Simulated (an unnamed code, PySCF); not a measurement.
# The cost of calculations on C3H7BrOSi

C3H7BrOSi (SMILES C=CCO[SiH2]Br) has 13 atoms, and is taken here as neutral and with spin multiplicity 1. A run at the CCSD(T)/def2-SVP level (141 basis functions) took 29 s in the unnamed code, on 4 threads of an Arm Neoverse V1.

Neighbour distances include: Si–Br 2.21 Å, Si–O 1.60 Å, C–O 1.40 Å, C–C 1.32 to 1.50 Å. TDDFT calculations with polarisability, run with PySCF 2.14.0 (with in-house routines). Settings: def2-SVPD (204 functions); density fitting. Each one ran with 1 thread of an Arm Neoverse V1.
- PBE (1 singlet and 5 triplets): lowest singlet excitation 5.71 eV, HOMO–LUMO gap 5.65 eV
- PBE0 (6 singlets and 2 triplets): lowest singlet excitation 6.79 eV, HOMO–LUMO gap 7.66 eV

Another geometry was used too. Neighbour distances include: Si–Br 2.24 Å, Si–O 1.65 Å, C–O 1.42 Å, C–C 1.34 to 1.49 Å. Single points, computed with the unnamed code. Hardware for each run: 4 threads of an Arm Neoverse V1.
- MP2 (def2-TZVPP, 312 functions; 18 frozen orbitals): 8.4 s; energy −3055.16860 hartree, correlation energy −1.12314 hartree
- CCSD(T) (def2-SVP, 141 functions; 18 frozen orbitals): 29 s; energy −3054.39458 hartree, correlation energy −0.99564 hartree

No cost ratio is given, since the runs differ in settings.

Another geometry was used too. Neighbour distances include: Si–Br 2.19 Å, Si–O 1.61 Å, C–O 1.40 Å, C–C 1.32 to 1.50 Å. Single point, computed with the unnamed code. Settings: def2-SVP (141 functions); no search from other starts. r²SCAN-D4 took 2.5 s on 4 threads of an Arm Neoverse V1. Result: energy −3056.74825 hartree.

The CCSD(T)/def2-SVP run was launched with `dft run input.yaml --threads 4 --pin off --max-ram 7830MiB --events-out events.jsonl --progress --plain --runs-dir runs`.

Times are wall-clock times, each measured once on a host shared with other jobs, which makes it rough. The unnamed code was a development build of December 2026, and later builds may differ in speed. Unless noted, its times include a search for a lower state from other starts. Results belong to these settings; their convergence is not shown here.
